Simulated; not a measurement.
# Ga15As15Te at 3 levels of theory: results, times and hardware

The system is a supercell of composition Ga15As15Te with a charge of −1 per cell. A run at the HSE06 level (31 atoms, 1×1×1 shifted k mesh) finished in 58 s, on one NVIDIA H100 GPU and 2 threads of an AMD EPYC 7R13 (Zen 3), building on an earlier run. Every run below took under a minute.

Cell: 31 atoms, edges of 9.812 Å, angles of 109.5°, 23.46 Å³ per atom. Single points with forces, computed with an electronic-structure code. Settings: a 1×1×1 shifted k mesh; spin-polarised; total moment held. Each one ran with one NVIDIA H100 GPU and 2 threads of an AMD EPYC 7R13 (Zen 3).

| Method | Basis | Gap (eV) | Largest force (eV/Å) | Net moment (μB) | Wall time | Notes |
| --- | --- | --- | --- | --- | --- | --- |
| PBE | PAW (an earlier set), 550 eV | 0.10 | 0.018 | 1.00 | 4.4 s |  |
| r²SCAN | PAW (an earlier set), 500 eV | 0.21 | 0.395 | 1.00 | 3.5 s |  |
| HSE06 | PAW (an earlier set), 420 eV | – | 0.287 | – | 58 s | started from an earlier run; also populations, field gradients and analysis of states |

No ratio to PBE is drawn for r²SCAN or HSE06, since the runs differ in settings. At one k point in this cell, the results of HSE06 may be off.

Times are wall-clock times, each measured once on a shared host, where other jobs can slow it. Other jobs may have used the GPU too. The program was a development build of December 2026, and later builds may differ in speed. With spin, its times can include a search for a lower state. Gaps lie between the cell's highest filled and lowest empty level on the k mesh. The 1×1×1 mesh is coarse, and a denser one would cost more. Results belong to these settings; their convergence is not shown here.
